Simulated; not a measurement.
How long does B3LYP take for AlAsHO?

AlAsHO has 4 atoms, and is taken here as neutral and with spin multiplicity 2. A geometry optimisation at the B3LYP-D4/def2-TZVP level (122 basis functions) finished in 73 s, on 1 thread of an Arm Neoverse V1. Every run below took under five minutes.

Neighbour distances at the start: As–O 1.80 Å, Al–O 1.73 Å, As–H 1.56 Å. Geometry optimisations, run with an electronic-structure code. Settings: def2-TZVP (122 functions); unrestricted.

Method    Energy (hartree)  Dipole (D)  Wall time  Hardware
LDA       −2549.31773       0.22        25 s       1 thread, Arm Neoverse N1
B3LYP-D4  −2554.26530       0.10        73 s       1 thread, Arm Neoverse V1

No cost ratio is given, since the runs differ in hardware.

The B3LYP-D4 run was launched with:
    dft run input.yaml --threads 1 --pin off --max-ram 2560MiB --backend cpu --events-out ev --progress --plain --runs-dir out

Times are wall-clock times, each measured once on a host shared with other jobs, which makes it rough. The times of the program are those of a development build of December 2026. Unless noted, its times include a search for a lower state from other starts. Results belong to these settings; their convergence is not shown here.
